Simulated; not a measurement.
# SnNH3F2: results and run times by method

SnNH3F2 (SMILES [NH3+][Sn-]([F])[F]) has 7 atoms, and is taken here as neutral and with spin multiplicity 1. A run at the CCSD(T)/def2-TZVP level (161 basis functions) needed 88 s, on 2 threads of an Arm Neoverse V1.

Neighbour distances: Sn–F 1.99 Å, Sn–N 2.39 Å, N–H 1.02 Å. Single points, run with an electronic-structure code. Settings: core potential. Each one ran with 2 threads of an Arm Neoverse V1.

| Method | Basis | Energy (hartree) | Correlation energy (hartree) | HOMO–LUMO gap (eV) | Dipole (D) | Wall time | Notes |
| --- | --- | --- | --- | --- | --- | --- | --- |
| PBE0 | def2-TZVPD (200 functions) | −470.53634 | – | 6.49 | 4.67 | 6.9 s | also forces |
| CCSD(T) | def2-TZVP (161 functions) | −469.72654 | −1.07303 | – | – | 88 s | 7 frozen orbitals |

No cost ratio is given, since the runs differ in settings.

Another geometry was used too. Neighbour distances: Sn–F 2.10 Å, Sn–N 2.56 Å, N–H 1.01 to 1.02 Å. Single point, computed with an electronic-structure code. Settings: def2-SVP (83 functions); no search from other starts; core potential. r²SCAN-D4 took 1.4 s on 2 threads of an Arm Neoverse V1. Result: energy −470.39754 hartree.

The CCSD(T)/def2-TZVP run was launched with `dft run input.yaml --threads 2 --pin off --max-ram 4350MiB --events-out events.jsonl --progress --plain --runs-dir runs`.

Each time is the wall time of a single run on a host shared with other jobs, which makes it rough. The times of the program are those of a development build of December 2026. Unless noted, its times include a search for a lower state from other starts. Results belong to these settings; their convergence is not shown here.
